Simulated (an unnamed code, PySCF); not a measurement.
# How long does PBE0 take for C2H10AsGa?

C2H10AsGa (SMILES C[CH2][GaH2-][AsH3+]) has 14 atoms, and is taken here as neutral and with spin multiplicity 1. A TDDFT calculation at the PBE0/def2-SVPD level (196 basis functions) took 51 s in PySCF, on 1 thread of an Intel Xeon Platinum 8488C (Sapphire Rapids).

Neighbour distances include: Ga–As 2.86 Å, Ga–C 2.03 Å, C–C 1.54 Å, As–H 1.49 to 1.50 Å. Single points, computed with the unnamed code. Hardware for each run: 2 threads of an Arm Neoverse V1.
- r²SCAN-D4 (def2-SVP, 142 functions; no search from other starts): energy −4242.27387 hartree, HOMO–LUMO gap 5.45 eV
- HF (STO-3G, 56 functions): energy −4190.77805 hartree

Another geometry was used too. Neighbour distances include: Ga–As 2.84 Å, Ga–C 2.03 Å, C–C 1.53 Å, As–H 1.49 to 1.50 Å. TDDFT calculation with polarisability and fields on a grid, run with PySCF 2.14.0 (with in-house routines). Settings: def2-SVPD (196 functions); density fitting. PBE0 (6 singlets and 2 triplets) took 51 s on 1 thread of an Intel Xeon Platinum 8488C (Sapphire Rapids). Result: lowest singlet excitation 5.38 eV, HOMO–LUMO gap 6.58 eV.

The r²SCAN-D4/def2-SVP run was launched with `dft run input.yaml --threads 2 --pin off --max-ram 6090MiB --events-out events.jsonl --progress --plain --runs-dir runs`.

Each time is the wall time of a single run on a host shared with other jobs, which makes it rough. The results hold for the settings shown, and need not be converged.
